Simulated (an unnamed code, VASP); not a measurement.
# How long does r²SCAN take for LaSi?

The system is a periodic cell of composition LaSi. A run at the r²SCAN level (32 atoms, 3×3×3 k mesh) needed 13 s in the unnamed code, on 8 threads of an Intel Xeon 6975P-C (Granite Rapids).

Cell: 32 atoms, space group Pnma, edges of 9.932, 9.932 and 10.276 Å, angles of 110.6°, 110.6° and 105.9°, 24.77 Å³ per atom. Single point with forces and stress, computed with VASP 6.6.1. Settings: plane waves to 500 eV with PAW (La, Si); a 3×3×3 k mesh; no spin polarisation; PBEsol. Result: no gap, pressure −0.1 GPa, largest force 0.023 eV/Å.

Another cell: 32 atoms, space group Pnma, edges of 10.061, 10.061 and 10.443 Å, angles of 110.6°, 110.6° and 105.7°, 25.86 Å³ per atom. Single point with forces, stress and fields on a grid, computed with the unnamed code. Settings: plane waves to 500 eV with PAW; a 3×3×3 k mesh; no spin polarisation. r²SCAN took 13 s on 8 threads of an Intel Xeon 6975P-C (Granite Rapids). Result: no gap, pressure 0.0 GPa, largest force 0.030 eV/Å.

The r²SCAN run was launched with `dft run input.yaml --threads 8 --pin off --max-ram 14336MiB --backend cpu --events-out ev --progress --plain --runs-dir out`.

Times are wall-clock times, each measured once on a host shared with other jobs, which makes it rough. The times of the unnamed code are those of a development build of December 2026. The results hold for the settings shown, and need not be converged.
